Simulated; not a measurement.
# What PBE and CCSD(T) cost for AlBSiH4O

AlBSiH4O has 8 atoms, and is taken here as neutral and with spin multiplicity 1. A run at the CCSD(T)/def2-TZVPP level (202 basis functions) needed 66 s, on 2 threads of an Arm Neoverse V1. Every run below took under five minutes.

Neighbour distances include: Al–Si 2.59 Å, B–Si 2.02 Å, B–O 1.36 Å, Si–H 1.50 to 1.51 Å. Single points, run with an electronic-structure code. Settings: def2-TZVPP (202 functions). Each run used 2 threads of an Arm Neoverse V1.
- PBE-D4: 2.8 s; energy −634.04652 hartree
- r²SCAN-D4: 6.0 s; energy −634.33475 hartree
- B3LYP-D4: 3.6 s; energy −634.51324 hartree
- PBE0-D4: 4.0 s; energy −634.10036 hartree, HOMO–LUMO gap 3.30 eV
- ωB97M-V: 13 s; energy −634.37046 hartree
- CCSD(T) (12 frozen orbitals): 66 s; energy −633.36539 hartree, correlation energy −0.58527 hartree

At the same numerical settings on the same kind of machine, r²SCAN-D4 took about 2.1 times as long as PBE-D4, ωB97M-V about 4.6 times and CCSD(T) about 24 times.

The CCSD(T) run was launched with `dft run in.yaml --threads 2 --pin off --events-out ev --progress --plain --max-ram 4352MiB`.

Times are wall-clock times, each measured once on a host shared with other jobs, which makes it rough. The program was a development build of December 2026, and later builds may differ in speed. Unless noted, its times include a search for a lower state from other starts. The results hold for the settings shown, and need not be converged.
